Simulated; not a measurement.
# Timings for WH3SO3F: LDA, CCSD(T) and more

WH3SO3F (SMILES [OH][W]([OH])([OH])([F])=[S]) has 9 atoms, and is taken here as neutral and with spin multiplicity 1. A run at the CCSD(T)/def2-TZVPP level (264 basis functions) took 6.1 min, on 4 threads of an Intel Xeon Platinum 8259CL (Cascade Lake). Every run below took under ten minutes.

Neighbour distances: W–S 2.12 Å, W–F 1.91 Å, W–O 1.86 to 1.89 Å, O–H 0.96 Å. Single points, run with an electronic-structure code. Settings: core potential. Hardware for each run: 4 threads of an Intel Xeon Platinum 8259CL (Cascade Lake).

| Method | Basis | Energy (hartree) | Correlation energy (hartree) | HOMO–LUMO gap (eV) | Dipole (D) | Wall time | Notes |
| --- | --- | --- | --- | --- | --- | --- | --- |
| LDA | def2-TZVPP (264 functions) | −789.32195 | – | 3.08 | – | 1.9 s |  |
| BLYP-D4 | def2-TZVPP (264 functions) | −792.99385 | – | 3.09 | – | 3.0 s |  |
| B97M-V | def2-TZVPP (264 functions) | −792.80980 | – | 3.58 | – | 9.5 s |  |
| r²SCAN-D4 | def2-TZVPP (264 functions) | −792.89115 | – | 3.51 | 2.88 | 7.0 s | also forces |
| CAM-B3LYP-D4 | def2-TZVPP (264 functions) | −792.87889 | – | 7.59 | – | 5.5 s |  |
| HSE06-D4 | def2-TZVPP (264 functions) | −792.50604 | – | 4.42 | – | 5.5 s |  |
| PBE0-D4 | def2-TZVPP (264 functions) | −792.52785 | – | 5.20 | – | 4.6 s |  |
| PBE-QIDH | def2-TZVPP (264 functions) | −792.29348 | – | – | – | 9.0 s | 9 frozen orbitals |
| MP2 | def2-QZVPP (469 functions) | −791.89333 | −1.82501 | – | – | 32 s | 9 frozen orbitals |
| RPA@PBE | def2-TZVPP (264 functions) | −792.36726 | −2.43842 | – | – | 9.5 s | 9 frozen orbitals |
| CCSD(T) | def2-TZVPP (264 functions) | −791.74962 | −1.70860 | – | – | 6.1 min | 9 frozen orbitals |

On like hardware and at like settings, PBE-QIDH/def2-TZVPP took about 4.7 times as long as LDA/def2-TZVPP, RPA@PBE/def2-TZVPP about 5.0 times and CCSD(T)/def2-TZVPP about 190 times. No ratio to LDA/def2-TZVPP is drawn for r²SCAN-D4/def2-TZVPP or MP2/def2-QZVPP, since the runs differ in settings.

The CCSD(T)/def2-TZVPP run was launched with `dft run in.yaml --threads 4 --pin off --events-out ev --progress --plain --max-ram 11315MiB`.

Each time is the wall time of a single run on a host shared with other jobs, which makes it rough. The times of the program are those of a development build of December 2026. Unless noted, its times include a search for a lower state from other starts. Results belong to these settings; their convergence is not shown here.
